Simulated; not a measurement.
# What HF and r²SCAN cost for C5H6ClF

C5H6ClF (SMILES C=C(F)CC=CCl) has 13 atoms, and is taken here as neutral and with spin multiplicity 1. A run at the r²SCAN-D4/def2-SVP level (132 basis functions) finished in 2.0 s, on 4 threads of an Arm Neoverse V1. Every run below took under ten seconds.

Neighbour distances: C–Cl 1.72 Å, C–F 1.35 Å, C–C 1.32 to 1.50 Å, C–H 1.07 to 1.09 Å. Single points, computed with an electronic-structure code. Hardware for each run: 4 threads of an Arm Neoverse V1.

| Method | Basis | Energy (hartree) | Wall time | Notes |
| --- | --- | --- | --- | --- |
| r²SCAN-D4 | def2-SVP (132 functions) | −753.58084 | 2.0 s | no search from other starts |
| HF | STO-3G (45 functions) | −743.05488 | 0.18 s |  |

No ratio is drawn from the two times, since the runs differ in settings.

The r²SCAN-D4/def2-SVP run was launched with `dft run input.yaml --threads 4 --pin off --max-ram 7830MiB --events-out events.jsonl --progress --plain --runs-dir runs`.

Each time is the wall time of a single run on a host shared with other jobs, which makes it rough. The times of the program are those of a development build of December 2026. Unless noted, its times include a search for a lower state from other starts. The results hold for the settings shown, and need not be converged.
